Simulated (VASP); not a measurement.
# The cost of calculations on K2LiAs

The system is a crystal of composition K2LiAs. A run at the HSE06 level (4 atoms, 4×4×4 k mesh) needed 52 min in VASP, with 1 MPI rank on an AMD EPYC 7R13 (Zen 3).

Cell: 4 atoms, space group Fm-3m, edges of 5.545 Å, angles of 60°, 30.13 Å³ per atom. Single points, computed with VASP 6.6.1. Settings: plane waves to 650 eV with PAW (As, K_sv, Li_sv); a 4×4×4 k mesh; no spin polarisation.
- HSE06: 52 min with 1 MPI rank on an AMD EPYC 7R13 (Zen 3); gap 0.52 eV, pressure 0.0 GPa
- PBE0: 45 min with 1 MPI rank on an Intel Xeon Platinum 8375C (Ice Lake); gap 1.12 eV, pressure 0.0 GPa

No cost ratio is given, since the runs differ in hardware and settings. The times of HSE06 and PBE0 include a first step with PBE, which took 43 s and 28 s.

Each step of the HSE06 run was launched with `mpirun -np 1 vasp_std > vasp.out`.

Times are wall-clock times, each measured once on a host shared with other jobs, which makes it rough. Gaps are read on the k mesh, which can miss the band edges. Results belong to these settings; their convergence is not shown here.
